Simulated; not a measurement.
What r²SCAN and HSE06 cost for In3GaAsP3

The system is a periodic cell of composition In3GaAsP3. A run at the HSE06 level (64 atoms, 1×1×1 k mesh) needed 51 s, on one NVIDIA H100 GPU and 4 threads of an AMD EPYC 7R13 (Zen 3). Every run below took under a minute.

Cell: 64 atoms, space group P1, edges of 11.636 Å, angles of 90°, 24.62 Å³ per atom. Single points with forces, populations and analysis of states, computed with an electronic-structure code. Settings: a 1×1×1 k mesh; no spin polarisation. Hardware for each run: one NVIDIA H100 GPU and 4 threads of an AMD EPYC 7R13 (Zen 3).

Method  Basis        Gap (eV)  Largest force (eV/Å)  Wall time  Notes
r²SCAN  PAW, 500 eV  1.01      0.093                 9.7 s
HSE06   PAW, 420 eV  1.41      0.128                 51 s       also fields on a grid

No cost ratio is given, since the runs differ in settings.

The HSE06 run was launched with:
    dft run in.yaml --threads 4 --pin off --max-ram 42750MiB --runs-dir r --events-out ev --progress --plain --backend cuda --devices 0, --max-vram 37GiB

Each time is the wall time of a single run on a shared host, where other jobs can slow it. Other jobs may have used the GPU too. The times of the program are those of a development build of December 2026. Gaps are read on the k mesh, which can miss the band edges. The results hold for the settings shown, and need not be converged.
